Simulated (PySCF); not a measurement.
# What BP86 and TPSS cost for SmN3H6

SmN3H6 has 10 atoms, and is taken here as neutral and with spin multiplicity 1. A run at the TPSS level (105 basis functions) finished in 15 s in PySCF, on 2 threads of an Intel Xeon Platinum 8259CL (Cascade Lake), building on an earlier run. Every run below took under a minute.

Neighbour distances: Sm–N 2.25 Å, N–H 1.02 Å. Single points with forces, run with PySCF 2.14.0. Settings: Sm lcecp-1-SVP with ECP51, N def2-SVP, H def2-SVP (105 functions); density fitting; 5 f electrons in the core, outside the multiplicity; started from an earlier run. Each one ran with 2 threads of an Intel Xeon Platinum 8259CL (Cascade Lake).
- BP86: 10 s; energy −202.57503 hartree, HOMO–LUMO gap 1.93 eV
- TPSS: 15 s; energy −202.53417 hartree, HOMO–LUMO gap 1.91 eV

No cost ratio is given, because of a start from an earlier run.

The TPSS run was launched with `OMP_NUM_THREADS=2 python run.py`.

Times are wall-clock times, each measured once on a shared host, where other jobs can slow it. The results hold for the settings shown, and need not be converged.
